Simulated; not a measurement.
# C2H3NSi at 6 levels of theory: results, times and hardware

C2H3NSi has 7 atoms, and is taken here as neutral and with spin multiplicity 1. A run at the CCSD(T)/def2-TZVPP level (177 basis functions) took 40 s, on 2 threads of an Arm Neoverse V1. Every run below took under a minute.

Neighbour distances include: Si–C 1.67 Å, C–N 1.22 Å, C–C 1.28 Å, Si–H 1.48 Å. Single points, run with an electronic-structure code. Settings: def2-TZVPP (177 functions). Each one ran with 2 threads of an Arm Neoverse V1.
- PBE-D4: 1.8 s; energy −421.91476 hartree
- r²SCAN-D4: 3.9 s; energy −422.11795 hartree
- B3LYP-D4: 2.5 s; energy −422.25192 hartree
- PBE0-D4: 2.6 s; energy −421.93683 hartree, HOMO–LUMO gap 4.47 eV
- ωB97M-V: 8.0 s; energy −422.14179 hartree
- CCSD(T) (8 frozen orbitals): 40 s; energy −421.48511 hartree, correlation energy −0.67305 hartree

At the same numerical settings on the same kind of machine, r²SCAN-D4 took about 2.1 times as long as PBE-D4, ωB97M-V about 4.5 times and CCSD(T) about 22 times.

The CCSD(T) run was launched with `dft run in.yaml --threads 2 --pin off --events-out ev --progress --plain --max-ram 4352MiB`.

Each time is the wall time of a single run on a shared host, where other jobs can slow it. The program was a development build of December 2026, and later builds may differ in speed. Unless noted, its times include a search for a lower state from other starts. Results belong to these settings; their convergence is not shown here.
